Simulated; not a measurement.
# B2H3O: results and run times by method

B2H3O has 6 atoms, and is taken here as neutral and with spin multiplicity 2. A run at the CCSD(T)/def2-TZVPP level (135 basis functions) took 30 s, on 2 threads of an Intel Xeon. Every run below took under a minute.

Neighbour distances: B–O 1.48 Å, B–B 1.47 Å, O–H 0.96 to 0.97 Å, B–H 1.18 Å. Single points, run with an electronic-structure code. Settings: def2-TZVPP (135 functions); unrestricted. Hardware for each run: 2 threads of an Intel Xeon.

| Method | Energy (hartree) | Correlation energy (hartree) | Wall time | Notes |
| --- | --- | --- | --- | --- |
| PBE-D4 | −126.42755 | – | 4.4 s |  |
| r²SCAN-D4 | −126.51804 | – | 9.0 s |  |
| B3LYP-D4 | −126.60674 | – | 3.5 s |  |
| PBE0-D4 | −126.43699 | – | 4.9 s |  |
| ωB97M-V | −126.53362 | – | 15 s |  |
| CCSD(T) | −126.31796 | −0.47244 | 30 s | 3 frozen orbitals |

No ratio to PBE-D4 is drawn for the higher levels, because of different settings or searches for a lower state. ⟨S²⟩ of the unrestricted determinant reaches 1.16, against 0.75 for a pure spin state. The T1 diagnostic reaches 0.063, so coupled cluster is less dependable here than usual.

The CCSD(T) run was launched with `dft run in.yaml --threads 2 --pin off --events-out ev --progress --plain --max-ram 4352MiB`.

Times are wall-clock times, each measured once on a shared host, where other jobs can slow it. The program was a development build of December 2026, and later builds may differ in speed. Unless noted, its times include a search for a lower state from other starts. The results hold for the settings shown, and need not be converged.
